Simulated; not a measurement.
# What PBE and PBE0 cost for C10H14Br2O4Zr

C10H14Br2O4Zr has 31 atoms, and is taken here with a charge of +1 and with spin multiplicity 2. A run at the PBE0-D4/def2-TZVP level (654 basis functions) took 16 s, on one NVIDIA H100 GPU and 2 threads of an AMD EPYC 7R13 (Zen 3).

Neighbour distances include: Zr–Br 2.56 Å, Zr–O 2.10 to 2.18 Å, C–O 1.28 to 1.29 Å, C–C 1.41 to 1.51 Å. Single points, computed with an electronic-structure code. Settings: def2-TZVP (654 functions); unrestricted; no search from other starts; density fitting; core potential. Each run used one NVIDIA H100 GPU and 2 threads of an AMD EPYC 7R13 (Zen 3).

| Method | Energy (hartree) | Wall time | Notes |
| --- | --- | --- | --- |
| PBE-D4 | −5884.54942 | 13 s | started from an earlier run |
| BHLYP-D4 | −5885.60827 | 24 s | started from an earlier run |
| PBE0-D4 | −5884.70858 | 16 s |  |

No ratio to PBE-D4 is drawn for BHLYP-D4 or PBE0-D4, because of different settings or a start from an earlier run.

The PBE0-D4 run was launched with `dft run in.yaml --threads 2 --pin off --events-out ev --progress --plain --max-ram 32768MiB --backend cuda --devices 0, --max-vram 18GiB`.

Times are wall-clock times, each measured once on a shared host, where other jobs can slow it. Other jobs may have used the GPU too. The times of the program are those of a development build of December 2026. The results hold for the settings shown, and need not be converged.
